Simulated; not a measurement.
# GdHSe: results and run times by method

The system is a periodic cell of composition GdHSe. A relaxation of the atoms at the r²SCAN level (24 atoms, 2×2×2 k mesh) took 3.4 min, on 8 threads of an Arm Neoverse V1. Every run below took under five minutes.

Starting cell: 24 atoms, space group P1, edges of 7.766, 7.766 and 7.906 Å, angles of 90°, 90° and 120°, 17.21 Å³ per atom. Relaxation of the atoms, run with an electronic-structure code. Further output: populations. Settings: plane waves to 500 eV with PAW; a 2×2×2 k mesh; spin-polarised. r²SCAN took 3.4 min on 8 threads of an Arm Neoverse V1. Result: gap 1.50 eV, net moment 56.00 μB.

Starting cell: 24 atoms, space group P1, edges of 7.789, 7.789 and 7.917 Å, angles of 90°, 90° and 120°, 17.33 Å³ per atom. Relaxation of the atoms, computed with an electronic-structure code. Further output: populations. Settings: plane waves to 420 eV with PAW; a 2×2×2 k mesh; spin-polarised. PBE+U (U = 4 eV on Gd) took 68 s on 8 threads of an Arm Neoverse V1. Result: gap 1.22 eV, net moment 56.00 μB.

The r²SCAN run was launched with `dft run input.yaml --threads 8 --pin off --max-ram 14336MiB --backend cpu --events-out ev --progress --plain --runs-dir out`.

Times are wall-clock times, each measured once on a shared host, where other jobs can slow it. The times of the program are those of a development build of December 2026. Gaps are read on the k mesh, which can miss the band edges. Some runs may not have reached the lowest state. The results hold for the settings shown, and need not be converged.
